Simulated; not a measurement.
# Timings for Ca2SiSe4: PBEsol and r²SCAN

The system is a crystal of composition Ca2SiSe4. A relaxation of cell and atoms at the r²SCAN+rVV10 level (7 atoms, 4×4×6 k mesh) finished in 66 s, on 4 threads of an Intel Xeon Platinum 8488C (Sapphire Rapids).

Starting cell: 7 atoms, space group P-42m, edges of 6.898, 6.898 and 4.362 Å, angles of 90°, 29.65 Å³ per atom. Relaxation of cell and atoms, computed with an electronic-structure code. Settings: plane waves to 500 eV with PAW; a 4×4×6 k mesh; no spin polarisation. r²SCAN+rVV10 took 66 s on 4 threads of an Intel Xeon Platinum 8488C (Sapphire Rapids). Result: relaxed volume 30.20 Å³/atom, gap 1.99 eV.

Starting cell: 7 atoms, space group P1, edges of 7.008, 6.774 and 4.278 Å, angles of 90.9°, 90.4° and 89.7°, 29.01 Å³ per atom. Relaxation of cell and atoms, run with an electronic-structure code. Settings: plane waves to 420 eV with PAW; a 4×4×4 k mesh; no spin polarisation. PBEsol took 83 s on 4 threads of an Intel Xeon Platinum 8488C (Sapphire Rapids). Result: relaxed volume 28.22 Å³/atom, gap 1.47 eV.

The r²SCAN+rVV10 run was launched with `dft run input.yaml --threads 4 --pin off --max-ram 4608MiB --backend cpu --events-out ev --progress --plain --runs-dir out`.

Each time is the wall time of a single run on a shared host, where other jobs can slow it. The program was a development build of December 2026, and later builds may differ in speed. Gaps are read on the k mesh, which can miss the band edges. The results hold for the settings shown, and need not be converged.
